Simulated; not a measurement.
How long does CCSD(T) take for C4H12Li4?

C4H12Li4 has 20 atoms, and is taken here as neutral and with spin multiplicity 1. A run at the CCSD(T)/def2-SVP level (152 basis functions) took 47 s, on 4 threads of an Arm Neoverse V1, building on an earlier run. Every run below took under a minute.

Neighbour distances: Li–C 2.03 to 2.08 Å, Li–Li 2.85 Å, C–H 1.11 Å. Single points, computed with an electronic-structure code. Settings: no search from other starts. Hardware for each run: 4 threads of an Arm Neoverse V1.

Method     Basis                      Energy (hartree)  Correlation energy (hartree)  HOMO–LUMO gap (eV)  Dipole (D)  Wall time  Notes
PBE-D4     def2-TZVP (252 functions)  −189.49070        –                             4.18                0.01        3.5 s      started from an earlier run; also forces
revPBE-D4  def2-TZVP (252 functions)  −189.79016        –                             4.17                –           2.8 s      started from an earlier run
B97M-V     def2-TZVP (252 functions)  −189.92579        –                             4.50                –           14 s       started from an earlier run
r²SCAN-D4  def2-TZVP (252 functions)  −189.69192        –                             4.76                –           6.0 s      started from an earlier run
HF         STO-3G (52 functions)      −185.87213        –                             12.42               –           0.20 s
PBE0-D4    def2-TZVP (252 functions)  −189.53799        –                             5.99                –           4.7 s      started from an earlier run
ωB97M-V    def2-TZVP (252 functions)  −189.67014        –                             9.15                –           14 s       started from an earlier run
MP2        def2-TZVP (252 functions)  −189.23751        −0.92001                      –                   –           3.4 s      4 frozen orbitals; started from an earlier run
CCSD(T)    def2-SVP (152 functions)   −188.89989        −0.77715                      –                   –           47 s       4 frozen orbitals; started from an earlier run

No ratio to PBE-D4/def2-TZVP is drawn for the higher levels, since the runs differ in settings.

The CCSD(T)/def2-SVP run was launched with:
    dft run in.yaml --threads 4 --pin off --events-out ev --progress --plain --max-ram 4787MiB

Times are wall-clock times, each measured once on a shared host, where other jobs can slow it. The times of the program are those of a development build of December 2026. Results belong to these settings; their convergence is not shown here.
